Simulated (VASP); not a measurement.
# What PBE and r²SCAN cost for BSi20H8Cl3F3

The system is a slab of composition BSi20H8Cl3F3. A run at the r²SCAN-D3(BJ) level (35 atoms, 1×1×1 k mesh) needed 6.9 min in VASP, on one NVIDIA H100 GPU and 1 MPI rank on an AMD EPYC 7R13 (Zen 3).

Cell: 35 atoms, edges of 7.679, 7.679 and 22.220 Å, angles of 90°. Single point with forces, stress and populations, run with VASP 6.6.1. Settings: plane waves to 580 eV with PAW (B, Cl, F, H, Si); a 1×1×1 k mesh; spin-polarised. r²SCAN-D3(BJ) took 6.9 min on one NVIDIA H100 GPU and 1 MPI rank on an AMD EPYC 7R13 (Zen 3). Result: gap 1.29 eV, largest force 2.566 eV/Å, net moment 1.00 μB.

The forces show that the atoms are well away from equilibrium. The time of r²SCAN-D3(BJ) includes a first step with PBE, which took 2.7 min. A busy host probably lengthened the run of r²SCAN-D3(BJ).

Another structure of this composition: 35 atoms, edges of 7.679, 7.679 and 18.798 Å, angles of 90°. Single point with forces, stress and populations, computed with VASP 6.6.1. Settings: plane waves to 520 eV with PAW (B, Cl, F, H, Si); a 2×2×1 k mesh; spin-polarised. PBE-D3(BJ) took 33 min with 1 MPI rank on an Intel Xeon. Result: gap 0.45 eV, largest force 2.196 eV/Å, net moment 1.00 μB.

The forces show that the atoms are well away from equilibrium.

Each step of the r²SCAN-D3(BJ) run was launched with `mpirun -np 1 vasp_gam > vasp.out`.

Each time is the wall time of a single run on a shared host, where other jobs can slow it. Other jobs may have used the GPU too. Gaps lie between the cell's highest filled and lowest empty level on the k mesh. The 1×1×1 mesh is coarse, and a denser one would cost more. The results hold for the settings shown, and need not be converged.
